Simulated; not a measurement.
# What r²SCAN and PBE0 cost for SiNH3OF2

SiNH3OF2 (SMILES N[Si](O)(F)F) has 8 atoms, and is taken here as neutral and with spin multiplicity 3, which need not be its ground state. A run at the PBE0/def2-TZVPD level (227 basis functions) took 8.1 s, on 1 thread of an AMD EPYC 9R45 (Zen 5). Every run below took under ten seconds.

Neighbour distances include: Si–F 1.61 Å, Si–O 1.64 Å, Si–N 1.70 Å, O–H 0.96 Å. Single point, computed with an electronic-structure code. Settings: def2-TZVPD (227 functions); unrestricted. PBE0 took 8.1 s on 1 thread of an AMD EPYC 9R45 (Zen 5). Result: energy −620.66626 hartree.

Another geometry was used too. Neighbour distances include: Si–F 1.59 to 1.60 Å, Si–O 1.60 Å, Si–N 1.70 Å, O–H 0.95 Å. Single point, computed with an electronic-structure code. Settings: def2-SVP (89 functions); unrestricted; no search from other starts. r²SCAN-D4 took 1.9 s on 1 thread of an AMD EPYC 9R45 (Zen 5). Result: energy −620.38604 hartree.

The PBE0/def2-TZVPD run was launched with `dft run input.yaml --threads 1 --pin off --max-ram 2610MiB --events-out events.jsonl --progress --plain --runs-dir runs`.

Each time is the wall time of a single run on a shared host, where other jobs can slow it. The program was a development build of December 2026, and later builds may differ in speed. Unless noted, its times include a search for a lower state from other starts. The results hold for the settings shown, and need not be converged.
